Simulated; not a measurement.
How long does PBE0 take for Ni2?

Ni2 has 2 atoms, and is taken here with a charge of +1 and with spin multiplicity 2. A run at the PBE0-D4/def2-SVP level (62 basis functions) took 28 s, on 4 threads of an Intel Xeon Platinum 8488C (Sapphire Rapids).

Neighbour distances: Ni–Ni 2.44 Å. Single points, run with an electronic-structure code. Settings: unrestricted. Each run used 4 threads of an Intel Xeon Platinum 8488C (Sapphire Rapids).

Method     Basis                    Energy (hartree)  Wall time  Notes
LDA        def2-TZVPP               −3011.02336       29 s
PBE-D4     def2-TZVPP               −3015.88409       50 s
r²SCAN-D4  def2-TZVPP               −3016.31488       2.1 min
B3LYP-D4   def2-TZVPP               −3016.44944       2.0 min
PBE0-D4    def2-SVP (62 functions)  −3015.42544       28 s
ωB97M-V    def2-TZVPP               −3016.18271       5.2 min
B2PLYP     def2-TZVPP               −3015.98998       78 s       10 frozen orbitals

No ratio to PBE-D4/def2-TZVPP is drawn for the higher levels, because of different settings or searches for a lower state. ⟨S²⟩ of the unrestricted determinant reaches 1.80, against 0.75 for a pure spin state.

The PBE0-D4/def2-SVP run was launched with:
    dft run input.yaml --threads 4 --pin off --max-ram 10240MiB --backend cpu --events-out ev --progress --plain --runs-dir out

Each time is the wall time of a single run on a host shared with other jobs, which makes it rough. The times of the program are those of a development build of December 2026. Unless noted, its times include a search for a lower state from other starts. Results belong to these settings; their convergence is not shown here.
